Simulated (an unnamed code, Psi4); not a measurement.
# CH3CdF at 6 levels of theory: results, times and hardware

CH3CdF has 6 atoms, and is taken here as neutral and with spin multiplicity 3, which need not be its ground state. A run at the MP2/def2-TZVP level (120 basis functions) finished in 26 s in the unnamed code, on 1 thread of an Arm Neoverse V1.

Neighbour distances: Cd–F 1.95 Å, Cd–C 2.08 Å, C–H 1.09 Å. Single points, computed with the unnamed code. Settings: def2-TZVP (120 functions); unrestricted; no search from other starts; core potential. Each run used 4 threads of an Arm Neoverse V1.
- PBE-D4 (started from an earlier run): 7.5 s; energy −307.25323 hartree
- r²SCAN-D4 (started from an earlier run): 3.9 s; energy −307.39062 hartree
- PBE0-D4: 1.9 s; energy −307.24131 hartree

No ratio to PBE-D4 is drawn for r²SCAN-D4 or PBE0-D4, because of different settings or a start from an earlier run.

Neighbour distances: Cd–F 1.95 Å, Cd–C 2.08 Å, C–H 1.09 Å. Single point, run with Psi4 1.11. Settings: def2-TZVP (120 functions); unrestricted; core potential. B2PLYP (2 frozen orbitals) result: energy −307.15251 hartree.

The geometry is the same as just above. Single points, computed with the unnamed code. Settings: def2-TZVP (120 functions); unrestricted; core potential. Each run used 1 thread of an Arm Neoverse V1.
- HF: 20 s; energy −305.80124 hartree
- MP2 (2 frozen orbitals): 26 s; energy −306.71392 hartree, correlation energy −0.91268 hartree

No ratio is drawn from the two times, because of searches for a lower state.

The MP2 run was launched with `dft run molecule.yaml --threads 1 --pin off --max-ram 2610MiB --events-out events.jsonl --progress --plain --runs-dir runs`.

Times are wall-clock times, each measured once on a host shared with other jobs, which makes it rough. The times of the unnamed code are those of a development build of December 2026. Unless noted, its times include a search for a lower state from other starts. Results belong to these settings; their convergence is not shown here.
